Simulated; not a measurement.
# C2H2F6O2Si: results and run times by method

C2H2F6O2Si has 13 atoms, and is taken here with a charge of +1 and with spin multiplicity 2. A run at the CCSD(T)/def2-TZVPP level (380 basis functions) took 7.8 min, on one NVIDIA H100 GPU and 4 threads of an AMD EPYC 7R13 (Zen 3). Every run below took under ten minutes.

Neighbour distances: Si–O 1.65 to 1.66 Å, C–F 1.32 to 1.34 Å, C–O 1.34 Å, Si–H 1.47 Å. Single points, run with an electronic-structure code. Settings: unrestricted. Each run used one NVIDIA H100 GPU and 4 threads of an AMD EPYC 7R13 (Zen 3).

| Method | Basis | Energy (hartree) | Correlation energy (hartree) | Wall time | Notes |
| --- | --- | --- | --- | --- | --- |
| PBE-D4 | def2-TZVPP (380 functions) | −1115.54025 | – | 19 s |  |
| r²SCAN-D4 | def2-TZVPP (380 functions) | −1116.10489 | – | 14 s |  |
| B3LYP-D4 | def2-TZVPP (380 functions) | −1116.48848 | – | 15 s |  |
| PBE0-D4 | def2-TZVPP (380 functions) | −1115.53777 | – | 11 s |  |
| ωB97M-V | def2-TZVPP (380 functions) | −1116.24270 | – | 25 s |  |
| B2PLYP | def2-TZVPP (380 functions) | −1115.86429 | – | 30 s | 15 frozen orbitals |
| MP2 | def2-QZVPP (700 functions) | −1114.81739 | −2.52102 | 33 s | 15 frozen orbitals |
| CCSD(T) | def2-TZVPP (380 functions) | −1114.69243 | −2.44196 | 7.8 min | 15 frozen orbitals |

No ratio to PBE-D4/def2-TZVPP is drawn for the higher levels, because of different settings or searches for a lower state. The T1 diagnostic reaches 0.092, so coupled cluster is less dependable here than usual.

The CCSD(T)/def2-TZVPP run was launched with `dft run in.yaml --threads 4 --pin off --events-out ev --progress --plain --max-ram 63488MiB --backend cuda --devices 0, --max-vram 37GiB`.

Times are wall-clock times, each measured once on a shared host, where other jobs can slow it. Other jobs may have used the GPU too. The program was a development build of December 2026, and later builds may differ in speed. Unless noted, its times include a search for a lower state from other starts. The results hold for the settings shown, and need not be converged.
